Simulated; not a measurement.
GeSiHClF at 2 levels of theory: results, times and hardware

GeSiHClF has 5 atoms, and is taken here with a charge of +1 and with spin multiplicity 1. A run at the CCSD(T)/def2-TZVP level (159 basis functions) took 33 s, on 2 threads of an Intel Xeon Platinum 8259CL (Cascade Lake). Every run below took under a minute.

Neighbour distances include: Ge–Cl 2.42 Å, Ge–Si 2.47 Å, Si–Cl 2.26 Å, Si–F 1.60 Å. Single points, run with an electronic-structure code. Each one ran with 2 threads of an Intel Xeon Platinum 8259CL (Cascade Lake).

Method   Basis                       Energy (hartree)  Correlation energy (hartree)  HOMO–LUMO gap (eV)  Wall time  Notes
PBE0     def2-TZVPD (192 functions)  −2926.37347       –                             3.73                15 s       also forces
CCSD(T)  def2-TZVP (159 functions)   −2924.50723       −0.80556                      –                   33 s       20 frozen orbitals

No cost ratio is given, since the runs differ in settings.

The CCSD(T)/def2-TZVP run was launched with:
    dft run input.yaml --threads 2 --pin off --max-ram 4350MiB --events-out events.jsonl --progress --plain --runs-dir runs

Times are wall-clock times, each measured once on a host shared with other jobs, which makes it rough. The program was a development build of December 2026, and later builds may differ in speed. Unless noted, its times include a search for a lower state from other starts. The results hold for the settings shown, and need not be converged.
